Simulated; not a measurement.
# How long does r²SCAN take for LiInO2?

The system is a crystal of composition LiInO2. A relaxation of cell and atoms at the r²SCAN level (8 atoms, 10×10×10 k mesh) needed 3.4 min, on 1 thread of an Arm Neoverse V1. Every run below took under ten minutes.

Starting cell: 8 atoms, space group I4_1/amd, edges of 5.645 Å, angles of 134.4°, 134.4° and 66.5°, 11.30 Å³ per atom. Relaxations of cell and atoms, computed with an electronic-structure code. Settings: a 10×10×10 k mesh; no spin polarisation.
- PBE (plane waves to 420 eV with PAW; also fields on a grid): 6.0 min on 1 thread of an Intel Xeon at 2.5 GHz (Skylake/Cascade Lake); relaxed volume 11.38 Å³/atom, gap 1.83 eV
- r²SCAN (plane waves to 500 eV with PAW): 3.4 min on 1 thread of an Arm Neoverse V1; relaxed volume 10.89 Å³/atom, gap 2.59 eV

No ratio is drawn from the two times, since the runs differ in hardware and settings.

The r²SCAN run was launched with `dft run input.yaml --threads 1 --pin off --max-ram 2560MiB --backend cpu --events-out ev --progress --plain --runs-dir out`.

Times are wall-clock times, each measured once on a shared host, where other jobs can slow it. The times of the program are those of a development build of December 2026. Gaps are read on the k mesh, which can miss the band edges. The results hold for the settings shown, and need not be converged.
